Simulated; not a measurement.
# How long does MP2 take for AlB12?

AlB12 has 13 atoms, and is taken here with a charge of −1 and with spin multiplicity 3, which need not be its ground state. A run at the MP2/def2-SVPD level (264 basis functions) finished in 17 s, on 4 threads of an Arm Neoverse V1, building on an earlier run.

Neighbour distances: Al–B 2.02 to 2.49 Å, B–B 1.54 to 2.01 Å. Single points, computed with an electronic-structure code. Settings: unrestricted; no search from other starts. Each run used 4 threads of an Arm Neoverse V1.
- PBE-D4 (def2-TZVPD, 487 functions; started from an earlier run): 28 s; energy −540.01811 hartree
- r²SCAN-D4 (def2-TZVPD, 487 functions; started from an earlier run): 55 s; energy −540.38384 hartree
- HF (STO-3G, 69 functions): 1.2 s; energy −530.84142 hartree
- PBE0-D4 (def2-TZVPD, 487 functions; started from an earlier run): 83 s; energy −540.07119 hartree
- MP2 (def2-SVPD, 264 functions; 17 frozen orbitals; started from an earlier run): 17 s; energy −538.63433 hartree, correlation energy −1.11324 hartree

No ratio to PBE-D4/def2-TZVPD is drawn for r²SCAN-D4/def2-TZVPD, PBE0-D4/def2-TZVPD or MP2/def2-SVPD, because of different settings or a start from an earlier run. The highest filled level lies above zero in at least one run, where the extra charge is then held only by the finite basis. ⟨S²⟩ of the unrestricted determinant reaches 2.29, against 2.00 for a pure spin state.

The MP2/def2-SVPD run was launched with `dft run in.yaml --threads 4 --pin off --events-out ev --progress --plain --max-ram 6963MiB`.

Each time is the wall time of a single run on a host shared with other jobs, which makes it rough. The program was a development build of December 2026, and later builds may differ in speed. The results hold for the settings shown, and need not be converged.
